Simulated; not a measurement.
# What HF and r²SCAN cost for In2H6S2

In2H6S2 has 10 atoms, and is taken here as neutral and with spin multiplicity 1. A run at the r²SCAN-D4/def2-SVP level (118 basis functions) needed 2.7 s, on 2 threads of an Intel Xeon Platinum 8488C (Sapphire Rapids).

Neighbour distances: S–H 1.32 Å. No bond of normal length joins its 6 pieces, which come within 1.92 Å. Single points, run with an electronic-structure code. Each one ran with 2 threads of an Intel Xeon Platinum 8488C (Sapphire Rapids).
- r²SCAN-D4 (def2-SVP, 118 functions; no search from other starts; core potential): 2.7 s; energy −1180.04631 hartree, HOMO–LUMO gap 3.14 eV
- HF (STO-3G, 78 functions): 2.0 s; energy −12155.25114 hartree

No ratio is drawn from the two times, since the runs differ in settings.

The r²SCAN-D4/def2-SVP run was launched with `dft run input.yaml --threads 2 --pin off --max-ram 5220MiB --events-out events.jsonl --progress --plain --runs-dir runs`.

Each time is the wall time of a single run on a host shared with other jobs, which makes it rough. The times of the program are those of a development build of December 2026. Unless noted, its times include a search for a lower state from other starts. The results hold for the settings shown, and need not be converged.
